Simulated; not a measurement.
The cost of calculations on C4H4BrF

C4H4BrF (SMILES FC1(Br)C=CC1) has 10 atoms, and is taken here as neutral and with spin multiplicity 1. A run at the CCSD(T)/def2-SVP level (122 basis functions) needed 24 s, on 2 threads of an Intel Xeon at 2.7 GHz. Every run below took under a minute.

Neighbour distances: C–Br 1.98 Å, C–F 1.36 Å, C–C 1.34 to 1.56 Å, C–H 1.09 to 1.10 Å. Single points, computed with an electronic-structure code. Hardware for each run: 2 threads of an Intel Xeon at 2.7 GHz.

Method   Basis                       Energy (hartree)  Correlation energy (hartree)  Wall time  Notes
MP2      def2-TZVPP (259 functions)  −2826.85347       −1.16510                      13 s       14 frozen orbitals
CCSD(T)  def2-SVP (122 functions)    −2826.08395       −1.00950                      24 s       14 frozen orbitals

No ratio is drawn from the two times, since the runs differ in settings.

Another geometry was used too. Neighbour distances: C–Br 1.97 Å, C–F 1.35 Å, C–C 1.33 to 1.55 Å, C–H 1.07 to 1.09 Å. Single point, run with an electronic-structure code. Settings: def2-SVP (122 functions); no search from other starts. r²SCAN-D4 took 2.2 s on 2 threads of an Intel Xeon at 2.7 GHz. Result: energy −2828.12159 hartree.

The CCSD(T)/def2-SVP run was launched with:
    dft run input.yaml --threads 2 --pin off --max-ram 4350MiB --events-out events.jsonl --progress --plain --runs-dir runs

Times are wall-clock times, each measured once on a shared host, where other jobs can slow it. The program was a development build of December 2026, and later builds may differ in speed. Unless noted, its times include a search for a lower state from other starts. Results belong to these settings; their convergence is not shown here.
